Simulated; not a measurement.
# The cost of calculations on In32O48Cl

The system is a supercell of composition In32O48Cl with a charge of +1 per cell. A run at the HSE06 level (81 atoms, 1×1×1 k mesh) took 2.7 min, on 8 threads of an Arm Neoverse V2, building on an earlier run.

Cell: 81 atoms, edges of 10.289 Å, angles of 90°, 13.45 Å³ per atom. Single points with forces, run with an electronic-structure code. Settings: a 1×1×1 k mesh; no spin polarisation. Each one ran with 8 threads of an Arm Neoverse V2.
- PBE (plane waves to 420 eV with PAW (an earlier set); started from an earlier run): 4.0 s; gap 0.93 eV, largest force 0.021 eV/Å
- r²SCAN (plane waves to 500 eV with PAW (an earlier set)): 18 s; gap 1.42 eV, largest force 0.370 eV/Å
- HSE06 (plane waves to 420 eV with PAW (an earlier set); started from an earlier run; also populations and analysis of states): 2.7 min; gap 2.38 eV, largest force 1.122 eV/Å

No ratio to PBE is drawn for r²SCAN or HSE06, since the runs differ in settings. From PBE to HSE06 the gap goes from 0.93 to 2.38 eV.

The HSE06 run was launched with `dft run input.yaml --threads 8 --pin off --max-ram 19783MiB --backend cpu --events-out ev --progress --plain --runs-dir out`.

Times are wall-clock times, each measured once on a shared host, where other jobs can slow it. The program was a development build of December 2026, and later builds may differ in speed. Gaps lie between the cell's highest filled and lowest empty level on the k mesh. The results hold for the settings shown, and need not be converged.
